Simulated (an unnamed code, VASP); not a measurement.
# Mg4Ti4C4O4 at 2 levels of theory: results, times and hardware

The system is an interface cell of composition Mg4Ti4C4O4. A relaxation of the atoms at the r²SCAN+rVV10 level (16 atoms, 9×9×1 k mesh) took 3.8 min in the unnamed code, on 4 threads of an Intel Xeon at 2.5 GHz (Skylake/Cascade Lake).

Starting cell: 16 atoms, edges of 2.969, 2.969 and 27.128 Å, angles of 90°. Relaxation of the atoms, computed with the unnamed code. Settings: plane waves to 500 eV with PAW (an earlier set); a 9×9×1 k mesh; no spin polarisation. r²SCAN+rVV10 took 3.8 min on 4 threads of an Intel Xeon at 2.5 GHz (Skylake/Cascade Lake). Result: no gap.

Another structure of this composition, at the start: 16 atoms, edges of 3.008, 3.008 and 27.229 Å, angles of 90°. Relaxation of the atoms, computed with VASP 6.6.1. Settings: plane waves to 520 eV with PAW (C, Mg, O, Ti_sv); a 12×12×1 k mesh; no spin polarisation; PBE. Result: no gap.

The r²SCAN+rVV10 run was launched with `dft run input.yaml --threads 4 --pin off --max-ram 11264MiB --backend cpu --events-out ev --progress --plain --runs-dir out`.

Times are wall-clock times, each measured once on a host shared with other jobs, which makes it rough. The times of the unnamed code are those of a development build of December 2026. Results belong to these settings; their convergence is not shown here.
